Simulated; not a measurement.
# What PBE and HSE06 cost for BeAl35N36

The system is a supercell of composition BeAl35N36 with a charge of −1 per cell. A run at the HSE06 level (72 atoms, 1×1×1 shifted k mesh) finished in 41 s, on 8 threads of an Intel Xeon 6975P-C (Granite Rapids), building on an earlier run. Every run below took under a minute.

Cell: 72 atoms, edges of 9.389, 9.389 and 10.035 Å, angles of 90°, 90° and 120°, 10.64 Å³ per atom. Single points with forces, run with an electronic-structure code. Settings: no spin polarisation. Hardware for each run: 8 threads of an Intel Xeon 6975P-C (Granite Rapids).
- PBE (plane waves to 420 eV with PAW (an earlier set); 2×2×2 shifted mesh; started from an earlier run; also populations and analysis of states): 12 s; gap 4.72 eV, largest force 0.072 eV/Å
- r²SCAN (plane waves to 500 eV with PAW (an earlier set); 1×1×1 shifted mesh): 6.9 s; gap 5.90 eV, largest force 0.202 eV/Å
- HSE06 (plane waves to 420 eV with PAW (an earlier set); 1×1×1 shifted mesh; started from an earlier run; also populations and analysis of states): 41 s; gap 6.60 eV, largest force 0.181 eV/Å

No ratio to PBE is drawn for r²SCAN or HSE06, since the runs differ in settings.

The HSE06 run was launched with `dft run input.yaml --threads 8 --pin off --max-ram 19783MiB --backend cpu --events-out ev --progress --plain --runs-dir out`.

Times are wall-clock times, each measured once on a shared host, where other jobs can slow it. The program was a development build of December 2026, and later builds may differ in speed. Gaps lie between the cell's highest filled and lowest empty level on the k mesh. The 1×1×1 mesh is coarse, and a denser one would cost more. The results hold for the settings shown, and need not be converged.
